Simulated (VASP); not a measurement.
# What LDA and r²SCAN cost for Na3ScF6

The system is a crystal of composition Na3ScF6. A relaxation of cell and atoms at the r²SCAN level (10 atoms, 6×6×6 k mesh) finished in 35 min in VASP, with 1 MPI rank on an Intel Xeon.

Starting cell: 10 atoms, space group Fm-3m, edges of 5.961 Å, angles of 60°, 14.98 Å³ per atom. Relaxations of cell and atoms, computed with VASP 6.6.1. Settings: plane waves to 600 eV with PAW (F, Na_pv, Sc_sv); no spin polarisation.

| Method | k mesh | Relaxed volume (Å³/atom) | Gap (eV) | Wall time | Hardware |
| --- | --- | --- | --- | --- | --- |
| LDA | 3×3×3 | 13.45 | 5.64 | 2.8 min | 1 MPI rank, AMD EPYC (Zen 5) |
| r²SCAN | 6×6×6 | 14.16 | 6.65 | 35 min | 1 MPI rank, Intel Xeon |

No cost ratio is given, since the runs differ in hardware and settings. The time of r²SCAN includes a first step with PBE, which took 2.0 min.

Each step of the r²SCAN run was launched with `mpirun -np 1 vasp_std > vasp.out`.

Each time is the wall time of a single run on a shared host, where other jobs can slow it. Gaps are read on the k mesh, which can miss the band edges. The results hold for the settings shown, and need not be converged.
